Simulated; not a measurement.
# NaB: results and run times by method

NaB has 2 atoms, and is taken here as neutral and with spin multiplicity 3, which need not be its ground state. A run at the CCSDT(Q)/cc-pVQZ level (114 basis functions) finished in 5.2 min, on 1 thread of an AMD EPYC 7B13 (Zen 3).

Neighbour distances: Na–B 2.70 Å. Single points, computed with an electronic-structure code. Each one ran with 1 thread of an AMD EPYC 7B13 (Zen 3).

| Method | Basis | Energy (hartree) | Correlation energy (hartree) | Wall time | Notes |
| --- | --- | --- | --- | --- | --- |
| PBE | cc-pVQZ (114 functions) | −186.81670 | – | 9.0 s | unrestricted |
| revPBE | cc-pVQZ (114 functions) | −186.93295 | – | 10 s | unrestricted |
| B97M-V | cc-pVQZ (114 functions) | −186.95096 | – | 37 s | unrestricted |
| r²SCAN | cc-pVQZ (114 functions) | −186.92821 | – | 18 s | unrestricted |
| HF | cc-pVQZ (114 functions) | −186.40150 | – | 3.6 s | unrestricted |
| B3LYP | cc-pVQZ (114 functions) | −186.99295 | – | 7.5 s | unrestricted |
| PBE0 | cc-pVQZ (114 functions) | −186.83449 | – | 2.6 s | unrestricted |
| ωB97M-V | cc-pVQZ (114 functions) | −186.94314 | – | 17 s | unrestricted |
| B2PLYP | cc-pVQZ (114 functions) | −186.82803 | – | 6.0 s | 6 frozen orbitals; unrestricted |
| RPA@PBE | cc-pVQZ (114 functions) | −186.55762 | −0.16969 | 13 s | 6 frozen orbitals; unrestricted |
| FIC-NEVPT4(SD)(4,6) | 6-31G* (34 functions) | −186.43892 | – | 2.4 s | frozen core; restricted open-shell |
| CCSD(T) | cc-pVQZ (114 functions) | −186.48629 | −0.08477 | 53 s | 6 frozen orbitals; unrestricted |
| CCSDT | pcseg-2 (49 functions) | −186.46374 | −0.07726 | 26 s | 6 frozen orbitals; unrestricted; also forces |
| CCSDT(Q) | cc-pVQZ (114 functions) | −186.48732 | −0.08580 | 5.2 min | 6 frozen orbitals; unrestricted |

No ratio to PBE/cc-pVQZ is drawn for the higher levels, because of different settings or searches for a lower state. CCSDT(Q)/cc-pVQZ lies 1.03 millihartree below CCSD(T)/cc-pVQZ.

The CCSDT(Q)/cc-pVQZ run was launched with `dft run in.yaml --threads 1 --pin off --events-out ev --progress --plain --max-ram 2393MiB`.

Each time is the wall time of a single run on a host shared with other jobs, which makes it rough. The program was a development build of December 2026, and later builds may differ in speed. Unless noted, its times include a search for a lower state from other starts. Results belong to these settings; their convergence is not shown here.
